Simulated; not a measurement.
# Hf2Pd2Se2O3Br2 at 2 levels of theory: results, times and hardware

The system is a crystal of composition Hf2Pd2Se2O3Br2. A run at the r²SCAN level (11 atoms, 10×10×10 k mesh) needed 4.4 min, on 1 thread of an Intel Xeon 6975P-C (Granite Rapids). Every run below took under ten minutes.

Cell: 11 atoms, space group Immm, edges of 12.713 Å, angles of 162.9°, 155.7° and 29.8°, 22.59 Å³ per atom. Single points with forces and stress, run with an electronic-structure code. Settings: a 10×10×10 k mesh; no spin polarisation. Hardware for each run: 1 thread of an Intel Xeon 6975P-C (Granite Rapids).

| Method | Basis | Gap (eV) | Pressure (GPa) | Largest force (eV/Å) | Wall time | Notes |
| --- | --- | --- | --- | --- | --- | --- |
| PBE | PAW, 420 eV | none | 0.0 | 0.002 | 7.6 min | also bands on a path, DOS, populations and fields on a grid |
| r²SCAN | PAW, 500 eV | none | −2.0 | 0.145 | 4.4 min |  |

No cost ratio is given, since the runs differ in settings.

The r²SCAN run was launched with `dft run input.yaml --threads 1 --pin off --max-ram 2816MiB --backend cpu --events-out ev --progress --plain --runs-dir out`.

Times are wall-clock times, each measured once on a host shared with other jobs, which makes it rough. The times of the program are those of a development build of December 2026. The results hold for the settings shown, and need not be converged.
